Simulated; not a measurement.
How long does r²SCAN take for SrZn2N2?

The system is a crystal of composition SrZn2N2. A relaxation of cell and atoms at the r²SCAN level (5 atoms, 6×6×6 k mesh) finished in 55 s, on 1 thread of an Intel Xeon Platinum 8375C (Ice Lake). Every run below took under a minute.

Starting cell: 5 atoms, space group I4/mmm, edges of 5.578 Å, angles of 140.8°, 140.8° and 56.6°, 13.76 Å³ per atom. Relaxations of cell and atoms, computed with an electronic-structure code. Settings: a 6×6×6 k mesh; no spin polarisation.

Method  Basis        Relaxed volume (Å³/atom)  Gap (eV)  Wall time  Hardware
PBE     PAW, 420 eV  13.99                     0.25      34 s       1 thread, Arm Neoverse V2
r²SCAN  PAW, 500 eV  13.58                     0.77      55 s       1 thread, Intel Xeon Platinum 8375C (Ice Lake)

No ratio is drawn from the two times, since the runs differ in hardware and settings.

The r²SCAN run was launched with:
    dft run input.yaml --threads 1 --pin off --max-ram 3072MiB --backend cpu --events-out ev --progress --plain --runs-dir out

Each time is the wall time of a single run on a shared host, where other jobs can slow it. The program was a development build of December 2026, and later builds may differ in speed. Gaps are read on the k mesh, which can miss the band edges. The results hold for the settings shown, and need not be converged.
